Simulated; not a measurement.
# Timings for MnAl31N32: PBEsol and HSE06

The system is a supercell of composition MnAl31N32 with a charge of +4 per cell. A run at the HSE06 level (64 atoms, 1×1×1 shifted k mesh) needed 2.2 min, on 7 threads of an Arm Neoverse V2.

Starting cell: 64 atoms, edges of 8.755 Å, angles of 90°, 10.49 Å³ per atom. Relaxation of the atoms, computed with an electronic-structure code. Further output: populations. Settings: plane waves to 420 eV with PAW; a 1×1×1 shifted k mesh; no spin polarisation; symmetry off. PBEsol took 34 s on 7 threads of an Arm Neoverse V2. Result: gap 0.68 eV.

Cell: 64 atoms, edges of 8.755 Å, angles of 90°, 10.49 Å³ per atom. Its atoms' positions may differ from those above. Single point with forces, populations and analysis of states, run with an electronic-structure code. Settings: plane waves to 420 eV with PAW; a 1×1×1 shifted k mesh; no spin polarisation; symmetry off. HSE06 took 2.2 min on 7 threads of an Arm Neoverse V2. Result: gap 1.32 eV, largest force 0.938 eV/Å.

The forces show that the atoms are well away from equilibrium.

The HSE06 run was launched with `dft run in.yaml --threads 7 --pin off --max-ram 13300MiB --runs-dir r --events-out ev --progress --plain`.

Each time is the wall time of a single run on a host shared with other jobs, which makes it rough. The times of the program are those of a development build of December 2026. Gaps lie between the cell's highest filled and lowest empty level on the k mesh. The 1×1×1 mesh is coarse, and a denser one would cost more. Results belong to these settings; their convergence is not shown here.
